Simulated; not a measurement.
# CH7AlBFSi: results and run times by method

CH7AlBFSi (SMILES [BH2][Al]([CH3])[SiH2]F) has 12 atoms, and is taken here as neutral and with spin multiplicity 1. A run at the CCSD(T)/def2-TZVPP level (275 basis functions) finished in 70 s, on 4 threads of an Intel Xeon Platinum 8581C (Emerald Rapids).

Neighbour distances include: Al–Si 2.48 Å, Si–F 1.62 Å, Al–C 1.96 Å, Al–B 2.11 Å. Single points, computed with an electronic-structure code. Each one ran with 4 threads of an Intel Xeon Platinum 8581C (Emerald Rapids).

| Method | Basis | Energy (hartree) | Correlation energy (hartree) | HOMO–LUMO gap (eV) | Dipole (D) | Wall time | Notes |
| --- | --- | --- | --- | --- | --- | --- | --- |
| BLYP-D4 | def2-TZVPP (275 functions) | −698.99206 | – | 2.61 | – | 1.4 s |  |
| revPBE-D4 | def2-TZVPP (275 functions) | −698.87797 | – | 2.62 | – | 1.3 s |  |
| B97M-V | def2-TZVPP (275 functions) | −698.86912 | – | 2.96 | – | 4.3 s |  |
| r²SCAN-D4 | def2-TZVPP (275 functions) | −698.88604 | – | 3.08 | 2.32 | 2.5 s | also forces |
| CAM-B3LYP-D4 | def2-TZVPP (275 functions) | −698.97895 | – | 6.96 | – | 2.2 s |  |
| HSE06-D4 | def2-TZVPP (275 functions) | −698.58746 | – | 3.81 | – | 2.0 s |  |
| PBE0-D4 | def2-TZVPP (275 functions) | −698.60954 | – | 4.58 | – | 1.9 s |  |
| B2PLYP | def2-TZVPP (275 functions) | −698.66668 | – | – | – | 3.5 s | 13 frozen orbitals |
| MP2 | def2-QZVPP (521 functions) | −697.82654 | −0.77799 | – | – | 15 s | 13 frozen orbitals |
| RPA@PBE | def2-TZVPP (275 functions) | −698.22860 | −1.26788 | – | – | 3.3 s | 13 frozen orbitals |
| CCSD(T) | def2-TZVPP (275 functions) | −697.83104 | −0.80662 | – | – | 70 s | 13 frozen orbitals |

On like hardware and at like settings, B2PLYP/def2-TZVPP took about 2.4 times as long as BLYP-D4/def2-TZVPP, RPA@PBE/def2-TZVPP about 2.2 times and CCSD(T)/def2-TZVPP about 48 times. No ratio to BLYP-D4/def2-TZVPP is drawn for r²SCAN-D4/def2-TZVPP or MP2/def2-QZVPP, since the runs differ in settings.

The CCSD(T)/def2-TZVPP run was launched with `dft run in.yaml --threads 4 --pin off --events-out ev --progress --plain --max-ram 10444MiB`.

Each time is the wall time of a single run on a shared host, where other jobs can slow it. The program was a development build of December 2026, and later builds may differ in speed. Unless noted, its times include a search for a lower state from other starts. The results hold for the settings shown, and need not be converged.
